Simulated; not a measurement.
# Rb3MnF7 at 2 levels of theory: results, times and hardware

The system is a periodic cell of composition Rb3MnF7. A run at the r²SCAN+U level (22 atoms, 4×4×5 k mesh) needed 44 s, on 6 threads of an AMD EPYC 7R43 (Zen 3). Every run below took under a minute.

Cell: 22 atoms, space group P4/mbm, edges of 8.050, 8.050 and 5.890 Å, angles of 90°, 17.35 Å³ per atom. Single points with forces and stress, run with an electronic-structure code.

| Method | Basis | k mesh | Gap (eV) | Pressure (GPa) | Largest force (eV/Å) | Net moment (μB) | Wall time | Hardware | Notes |
| --- | --- | --- | --- | --- | --- | --- | --- | --- | --- |
| PBE | PAW, 420 eV | 2×2×4 | 1.90 | −0.3 | 0.812 | 6.00 | 41 s | 4 threads, Arm Neoverse V1 | spin-polarised; also populations |
| r²SCAN+U | PAW (an earlier set), 500 eV | 4×4×5 | none | −3.0 | 1.106 | – | 44 s | 6 threads, AMD EPYC 7R43 (Zen 3) | U = 2.7 eV on Mn; no spin polarisation; also fields on a grid |

No ratio is drawn from the two times, since the runs differ in hardware and settings. The forces show that the atoms are well away from equilibrium.

The r²SCAN+U run was launched with `dft run input.yaml --threads 6 --pin off --max-ram 14336MiB --backend cpu --events-out ev --progress --plain --runs-dir out`.

Times are wall-clock times, each measured once on a shared host, where other jobs can slow it. The times of the program are those of a development build of December 2026. With spin, its times can include a search for a lower state. Gaps are read on the k mesh, which can miss the band edges. The results hold for the settings shown, and need not be converged.
